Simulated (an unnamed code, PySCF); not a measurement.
How long does PBE0 take for C4H11B2N?

C4H11B2N (SMILES BNBC1CCC1) has 18 atoms, and is taken here as neutral and with spin multiplicity 1. An NMR calculation at the PBE0/pcSseg-1 level (174 basis functions) finished in 2.1 min in PySCF, on 1 thread of an Intel Xeon at 2.5 GHz.

Neighbour distances include: C–C 1.53 to 1.55 Å, B–N 1.41 Å, B–C 1.58 Å, N–H 1.01 Å. Single points, run with the unnamed code. Each one ran with 4 threads of an Arm Neoverse V1.

Method     Basis                     Energy (hartree)  Notes
r²SCAN-D4  def2-SVP (153 functions)  −263.16280        no search from other starts
HF         STO-3G (46 functions)     −258.60095

Another geometry was used too. Neighbour distances include: B–N 1.41 Å, C–C 1.53 to 1.55 Å, B–C 1.58 Å, N–H 1.01 Å. NMR calculation with field gradients and fields on a grid, computed with PySCF 2.14.0 (with in-house routines). Settings: pcSseg-1 (174 functions); density fitting. PBE0 took 2.1 min on 1 thread of an Intel Xeon at 2.5 GHz. Result: mean C shielding 162.6 ppm, mean H shielding 28.15 ppm, HOMO–LUMO gap 7.01 eV.

The r²SCAN-D4/def2-SVP run was launched with:
    dft run input.yaml --threads 4 --pin off --max-ram 7830MiB --events-out events.jsonl --progress --plain --runs-dir runs

Each time is the wall time of a single run on a host shared with other jobs, which makes it rough. The unnamed code was a development build of December 2026. Results belong to these settings; their convergence is not shown here.
